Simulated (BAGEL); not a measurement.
# How long does B3LYP take for C3H3NO?

C3H3NO (SMILES O=CC1=NC1) has 8 atoms, and is taken here as neutral and with spin multiplicity 1. A run at the B3LYP/6-31G* level (76 basis functions) needed 11 s in BAGEL, on 1 thread of an Intel Xeon Platinum 8259CL (Cascade Lake). Every run below took under a minute.

Neighbour distances: C–O 1.20 Å, C–N 1.26 to 1.48 Å, C–C 1.44 to 1.48 Å, C–H 1.08 to 1.11 Å. Single points, computed with BAGEL 1.2.2. Settings: 6-31G* (76 functions); density fitting with qzvpp-jkfit. Hardware for each run: 1 thread of an Intel Xeon Platinum 8259CL (Cascade Lake).

| Method | Energy (hartree) | HOMO–LUMO gap (eV) | Dipole (D) | Wall time |
| --- | --- | --- | --- | --- |
| HF | −244.54993 | 13.96 | 2.65 | 1.6 s |
| B3LYP | −245.98219 | 5.74 | 2.25 | 11 s |
| PBE0 | −245.70615 | 6.23 | 2.30 | 11 s |

No ratio to HF is drawn for B3LYP or PBE0, because of a very short run.

The B3LYP run was launched with `BAGEL_NUM_THREADS=1 BAGEL input.json > input.out`.

Times are wall-clock times, each measured once on a host shared with other jobs, which makes it rough. Results belong to these settings; their convergence is not shown here.
